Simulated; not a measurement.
Timings for C6H18GeOSi: PBE, RPA@PBE and more

C6H18GeOSi has 27 atoms, and is taken here as neutral and with spin multiplicity 1. A run at the RPA@PBE/def2-SVP level (238 basis functions) finished in 18 s, on 4 threads of an Arm Neoverse V1, building on an earlier run. Every run below took under a minute.

Neighbour distances include: Ge–O 1.78 Å, Ge–C 1.94 to 1.95 Å, Si–O 1.66 Å, Si–C 1.87 to 1.88 Å. Single points, run with an electronic-structure code. Hardware for each run: 4 threads of an Arm Neoverse V1.

Method            Basis                        Energy (hartree)  Correlation energy (hartree)  HOMO–LUMO gap (eV)  Wall time  Notes
PBE-D4            def2-SVP (238 functions)     −2679.86022       –                             6.35                4.8 s      no search from other starts; started from an earlier run
r²SCAN-D4         def2-TZVP (410 functions)    −2681.25632       –                             6.96                18 s       no search from other starts; started from an earlier run
HF                6-31G (139 functions)        −2676.47490       –                             15.37               2.3 s      no search from other starts
B3LYP-D3(BJ)-ATM  aug-cc-pVDZ (386 functions)  −2681.43391       –                             –                   18 s       no search from other starts
PBE0-D4           def2-SVP (238 functions)     −2680.00674       –                             8.61                9.0 s      no search from other starts; started from an earlier run
PBE0-DH           def2-mTZVP (250 functions)   −2680.50559       –                             –                   41 s       21 frozen orbitals; also forces
MP2               def2-SVP (238 functions)     −2677.79042       −1.38664                      –                   8.5 s      21 frozen orbitals; no search from other starts; started from an earlier run
RPA@PBE           def2-SVP (238 functions)     −2678.59348       −2.27156                      –                   18 s       21 frozen orbitals; no search from other starts; started from an earlier run

No ratio to PBE-D4/def2-SVP is drawn for the higher levels, because of different settings or a start from an earlier run.

The RPA@PBE/def2-SVP run was launched with:
    dft run in.yaml --threads 4 --pin off --events-out ev --progress --plain --max-ram 6963MiB

Times are wall-clock times, each measured once on a shared host, where other jobs can slow it. The times of the program are those of a development build of December 2026. Unless noted, its times include a search for a lower state from other starts. The results hold for the settings shown, and need not be converged.
